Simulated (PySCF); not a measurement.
# The cost of calculations on C7H14Si

C7H14Si (SMILES [SiH3]C1CCCC12CC2) has 22 atoms, and is taken here as neutral and with spin multiplicity 1. A run at the B3LYP/def2-SVP level (186 basis functions) finished in 14 s in PySCF, on 1 thread of an Arm Neoverse V1. Every run below took under five minutes.

Neighbour distances: Si–C 1.91 Å, C–C 1.50 to 1.53 Å, Si–H 1.46 to 1.47 Å, C–H 1.08 to 1.09 Å. Single point, computed with PySCF 2.14.0 (with in-house routines). Settings: def2-SVP (186 functions); density fitting. B3LYP took 14 s on 1 thread of an Arm Neoverse V1. Result: energy −564.35683 hartree, HOMO–LUMO gap 7.99 eV, dipole 0.76 D.

The geometry is the same as above. NMR calculation with field gradients and fields on a grid, run with PySCF 2.14.0 (with in-house routines). Settings: pcSseg-1 (213 functions); density fitting. KT2 took 74 s on 1 thread of an Arm Neoverse V1. Result: mean C shielding 155.5 ppm, mean H shielding 29.67 ppm, HOMO–LUMO gap 6.10 eV.

Times are wall-clock times, each measured once on a host shared with other jobs, which makes it rough. Results belong to these settings; their convergence is not shown here.
